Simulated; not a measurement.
How long does r²SCAN take for C3H2OZn?

C3H2OZn has 7 atoms, and is taken here as neutral and with spin multiplicity 1. A run at the r²SCAN-D4/def2-SVP level (97 basis functions) needed 4.8 s, on 1 thread of an Intel Xeon at 2.5 GHz (Skylake/Cascade Lake). Every run below took under ten seconds.

Neighbour distances: Zn–C 2.25 to 2.41 Å, C–O 1.21 Å, C–C 1.38 to 1.45 Å, C–H 1.06 to 1.07 Å. Single points, run with an electronic-structure code. Each run used 1 thread of an Intel Xeon at 2.5 GHz (Skylake/Cascade Lake).

Method     Basis                    Energy (hartree)  Wall time  Notes
r²SCAN-D4  def2-SVP (97 functions)  −1969.49121       4.8 s      no search from other starts
HF         STO-3G (40 functions)    −1944.21122       6.6 s

No cost ratio is given, since the runs differ in settings.

The r²SCAN-D4/def2-SVP run was launched with:
    dft run input.yaml --threads 1 --pin off --max-ram 2610MiB --events-out events.jsonl --progress --plain --runs-dir runs

Times are wall-clock times, each measured once on a shared host, where other jobs can slow it. The times of the program are those of a development build of December 2026. Unless noted, its times include a search for a lower state from other starts. The results hold for the settings shown, and need not be converged.
